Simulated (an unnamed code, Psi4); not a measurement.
PF3: results and run times by method

PF3 has 4 atoms, and is taken here with a charge of −1 and with spin multiplicity 2.

Neighbour distances: P–F 1.60 Å. Single points, run with the unnamed code. Settings: STO-3G (24 functions); unrestricted. Hardware for each run: 1 thread of an AMD EPYC 9R45 (Zen 5).

Method    Energy (hartree)  Correlation energy (hartree)  Wall time  Notes
BLYP      −632.13494        –                             5.4 s
PBE       −631.81171        –                             7.2 s
r²SCAN    −632.19067        –                             19 s
HF        −630.63623        –                             0.30 s
B3LYP     −632.25302        –                             5.1 s
PBE0      −631.92342        –                             2.7 s
ωB97M-V   −632.32422        –                             74 s
B2PLYP    −631.79156        –                             7.2 s      8 frozen orbitals
MP2       −630.68701        −0.05079                      0.30 s     8 frozen orbitals
CCSD(T)   −630.70465        −0.06842                      0.44 s     8 frozen orbitals
CCSDT     −630.70528        −0.06906                      0.82 s     8 frozen orbitals
CCSDT(Q)  −630.70543        −0.06920                      1.3 s      8 frozen orbitals
full CI   −630.70540        –                             0.48 s     8 frozen orbitals

No ratio to PBE is drawn for the higher levels, because of different settings or searches for a lower state. CCSDT(Q) lies 0.78 millihartree below CCSD(T).

Neighbour distances at the start: P–F 1.64 to 1.78 Å. Geometry optimisations, computed with the unnamed code. Settings: def2-TZVPPD (168 functions); unrestricted.

Method     Energy (hartree)  Correlation energy (hartree)  Wall time  Hardware                                                 Notes
PBE-D4     −640.71075        –                             28 s       2 threads, Intel Xeon at 2.5 GHz (Skylake/Cascade Lake)
r²SCAN-D4  −640.98878        –                             50 s       2 threads, Intel Xeon at 2.5 GHz (Skylake/Cascade Lake)
B3LYP-D4   −641.16155        –                             39 s       2 threads, Intel Xeon at 2.5 GHz (Skylake/Cascade Lake)
B2PLYP     −640.86009        –                             2.6 min    2 threads, Intel Xeon at 2.5 GHz (Skylake/Cascade Lake)  8 frozen orbitals
MP2        −640.19145        −0.91829                      62 s       2 threads, Intel Xeon 6975P-C (Granite Rapids)           8 frozen orbitals

No ratio to PBE-D4 is drawn for the higher levels, because of different hardware or settings or possibly different numbers of steps.

Another geometry was used too. Neighbour distances: P–F 1.68 to 1.79 Å. Single points, computed with the unnamed code. Settings: def2-TZVPP (135 functions); unrestricted. Each run used 1 thread of an Arm Neoverse V1.

Method   Energy (hartree)  Correlation energy (hartree)  Wall time  Notes
PBE      −640.69455        –                             3.3 s
RPA@PBE  −640.57547        −1.37804                      5.7 s      8 frozen orbitals

No cost ratio is given, because of searches for a lower state.

Another geometry was used too. Neighbour distances: P–F 1.57 Å. Single points, run with Psi4 1.11. Settings: 6-311+G** (96 functions); unrestricted.

Method      Energy (hartree)  Correlation energy (hartree)  Hardware                                             Notes
PBE         −640.59898        –                             1 thread, Intel Xeon Platinum 8259CL (Cascade Lake)  also forces
TPSS        −641.06695        –                             1 thread, Intel Xeon Platinum 8259CL (Cascade Lake)  also forces
HF          −639.16725        –                             1 thread, AMD EPYC 7R43 (Zen 3)                      also forces
PBE0        −640.61261        –                             1 thread, Intel Xeon Platinum 8259CL (Cascade Lake)  also forces
DSD-PBEP86  −640.26910        –                             1 thread, Intel Xeon 6975P-C (Granite Rapids)        8 frozen orbitals; density fitting for correlation
MP2         −639.90786        −0.74062                      1 thread, AMD EPYC 7R43 (Zen 3)                      8 frozen orbitals
MP3         −639.89772        −0.73048                      1 thread, Intel Xeon 6975P-C (Granite Rapids)        8 frozen orbitals
CCSD        −639.91339        −0.74615                      1 thread, Intel Xeon 6975P-C (Granite Rapids)        8 frozen orbitals

The highest filled level lies above zero in at least one run, where the extra charge is then held only by the finite basis. MP2 gives 99 % of the correlation energy of CCSD.

The CCSD/6-311+G** run was launched with:
    psi4 -n 1 job.in job.out

Times are wall-clock times, each measured once on a shared host, where other jobs can slow it. The unnamed code was a development build of December 2026, and later builds may differ in speed. Unless noted, its times include a search for a lower state from other starts. Results belong to these settings; their convergence is not shown here.
